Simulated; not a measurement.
# CH6ClFSi2 at 12 levels of theory: results, times and hardware

CH6ClFSi2 (SMILES FC([SiH3])([SiH3])Cl) has 11 atoms, and is taken here as neutral and with spin multiplicity 1. A run at the CCSD(T)/def2-TZVPP level (272 basis functions) took 62 s, on 4 threads of an AMD EPYC 9R45 (Zen 5).

Neighbour distances: C–Cl 1.80 Å, Si–C 1.91 Å, C–F 1.39 Å, Si–H 1.48 to 1.49 Å. Single points, computed with an electronic-structure code. Each run used 4 threads of an AMD EPYC 9R45 (Zen 5).

| Method | Basis | Energy (hartree) | Correlation energy (hartree) | HOMO–LUMO gap (eV) | Dipole (D) | Wall time | Notes |
| --- | --- | --- | --- | --- | --- | --- | --- |
| BLYP-D4 | def2-TZVPP (272 functions) | −1180.78604 | – | 5.28 | – | 1.1 s |  |
| revPBE-D4 | def2-TZVPP (272 functions) | −1180.58274 | – | 5.28 | – | 1.0 s |  |
| B97M-V | def2-TZVPP (272 functions) | −1180.50165 | – | 5.80 | – | 3.4 s |  |
| r²SCAN-D4 | def2-TZVPP (272 functions) | −1180.65997 | – | 5.76 | 1.55 | 2.2 s | also forces |
| HF | aug-cc-pVTZ (380 functions) | −1178.23711 | – | – | 1.96 | 1.9 s | density fitting; also forces |
| CAM-B3LYP-D4 | def2-TZVPP (272 functions) | −1180.79693 | – | 9.97 | – | 1.9 s |  |
| HSE06-D4 | def2-TZVPP (272 functions) | −1180.24478 | – | 6.74 | – | 1.9 s |  |
| PBE0-D4 | def2-TZVPP (272 functions) | −1180.27297 | – | 7.52 | – | 1.6 s |  |
| B2PLYP | def2-TZVPP (272 functions) | −1180.34177 | – | – | – | 2.8 s | 17 frozen orbitals |
| MP2 | def2-QZVPP (504 functions) | −1179.20093 | −0.93494 | – | – | 11 s | 17 frozen orbitals |
| RPA@PBE | def2-TZVPP (272 functions) | −1179.62685 | −1.47369 | – | – | 2.5 s | 17 frozen orbitals |
| CCSD(T) | def2-TZVPP (272 functions) | −1179.18711 | −0.95806 | – | – | 62 s | 17 frozen orbitals |

At the same numerical settings on the same kind of machine, B2PLYP/def2-TZVPP took about 2.6 times as long as BLYP-D4/def2-TZVPP, RPA@PBE/def2-TZVPP about 2.4 times and CCSD(T)/def2-TZVPP about 59 times. No ratio to BLYP-D4/def2-TZVPP is drawn for r²SCAN-D4/def2-TZVPP or MP2/def2-QZVPP, since the runs differ in settings.

The CCSD(T)/def2-TZVPP run was launched with `dft run in.yaml --threads 4 --pin off --events-out ev --progress --plain --max-ram 10444MiB`.

Each time is the wall time of a single run on a host shared with other jobs, which makes it rough. The times of the program are those of a development build of December 2026. Unless noted, its times include a search for a lower state from other starts. Results belong to these settings; their convergence is not shown here.
